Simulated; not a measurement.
# CH3BBr: results and run times by method

CH3BBr has 6 atoms, and is taken here as neutral and with spin multiplicity 2. A run at the r²SCAN-D4/def2-SVP level (75 basis functions) finished in 4.2 s, on 1 thread of an Arm Neoverse V2.

Neighbour distances: C–Br 1.85 Å, B–C 1.44 Å, Br–H 1.49 Å, B–H 1.17 to 1.18 Å. Single points, run with an electronic-structure code. Settings: unrestricted. Each run used 1 thread of an Arm Neoverse V2.

| Method | Basis | Energy (hartree) | Wall time | Notes |
| --- | --- | --- | --- | --- |
| r²SCAN-D4 | def2-SVP (75 functions) | −2638.28537 | 4.2 s | no search from other starts |
| HF | STO-3G (31 functions) | −2607.91636 | 0.38 s |  |

No cost ratio is given, since the runs differ in settings.

The r²SCAN-D4/def2-SVP run was launched with `dft run input.yaml --threads 1 --pin off --max-ram 2610MiB --events-out events.jsonl --progress --plain --runs-dir runs`.

Each time is the wall time of a single run on a shared host, where other jobs can slow it. The program was a development build of December 2026, and later builds may differ in speed. Unless noted, its times include a search for a lower state from other starts. The results hold for the settings shown, and need not be converged.
